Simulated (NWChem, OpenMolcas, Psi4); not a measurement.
# The cost of calculations on C4H11N

C4H11N has 16 atoms, and is taken here with a charge of +1 and with spin multiplicity 2. A run at the MP2/6-31G* level (92 basis functions) took 38 s in NWChem, on 1 thread of an Intel Xeon 6975P-C (Granite Rapids).

Neighbour distances: C–N 1.46 Å, C–C 1.52 to 1.53 Å, N–H 1.01 Å, C–H 1.09 Å. Single points, computed with NWChem 7.3.0. Settings: unrestricted.

| Method | Basis | Energy (hartree) | Correlation energy (hartree) | Wall time | Hardware | Notes |
| --- | --- | --- | --- | --- | --- | --- |
| BP86 | MIDI! (72 functions) | −212.22602 | – | 39 s | 1 thread, AMD EPYC 7R43 (Zen 3) |  |
| M06-L | 6-31G* (92 functions) | −213.43127 | – | 84 s | 1 thread, Intel Xeon Platinum 8375C (Ice Lake) |  |
| HF | 6-31G* (92 functions) | −212.02702 | – | 31 s | 1 thread, Intel Xeon 6975P-C (Granite Rapids) |  |
| B3LYP | 6-31G* (92 functions) | −213.47026 | – | 62 s | 1 thread, Intel Xeon Platinum 8375C (Ice Lake) |  |
| CAM-B3LYP | 6-31G* (92 functions) | −213.33665 | – | 2.7 min | 1 thread, Intel Xeon Platinum 8375C (Ice Lake) |  |
| PBE0 | 6-31G* (92 functions) | −213.20660 | – | 63 s | 1 thread, Intel Xeon Platinum 8375C (Ice Lake) |  |
| B2PLYP | 6-31G* (92 functions) | −213.19072 | – | 3.3 min | 1 thread, Intel Xeon Platinum 8488C (Sapphire Rapids) | 5 frozen orbitals |
| MP2 | 6-31G* (92 functions) | −212.68028 | −0.65326 | 38 s | 1 thread, Intel Xeon 6975P-C (Granite Rapids) | 5 frozen orbitals |

On like hardware and at like settings, PBE0/6-31G* took about 0.75 times as long as M06-L/6-31G*. A ratio under one can come from fewer iterations or a quieter host. No ratio to M06-L/6-31G* is drawn for B2PLYP/6-31G* or MP2/6-31G*, since the runs differ in hardware or settings.

The geometry is the same as above. Single points, run with OpenMolcas 26.06. Settings: 6-31G* (92 functions); unrestricted. Each run used 1 thread of an Intel Xeon 6975P-C (Granite Rapids).

| Method | Energy (hartree) |
| --- | --- |
| PBE | −213.16983 |
| r²SCAN | −213.32992 |
| HF | −212.02702 |
| PBE0 | −213.20659 |

The geometry is the same as above. Single points, computed with Psi4 1.11. Settings: 6-31G* (92 functions); unrestricted.

| Method | Energy (hartree) | Correlation energy (hartree) | Hardware | Notes |
| --- | --- | --- | --- | --- |
| HF | −212.02702 | – | 1 thread, AMD EPYC 9R45 (Zen 5) |  |
| M06-2X | −213.34597 | – | 1 thread, AMD EPYC 7R13 (Zen 3) | also forces |
| MP2 | −212.68028 | −0.65326 | 1 thread, AMD EPYC 9R45 (Zen 5) | 5 frozen orbitals |

No ratio to HF is drawn for M06-2X or MP2, since the runs differ in hardware or settings.

The MP2/6-31G* (NWChem) run was launched with `python run.py`.

Times are wall-clock times, each measured once on a host shared with other jobs, which makes it rough. Results belong to these settings; their convergence is not shown here.
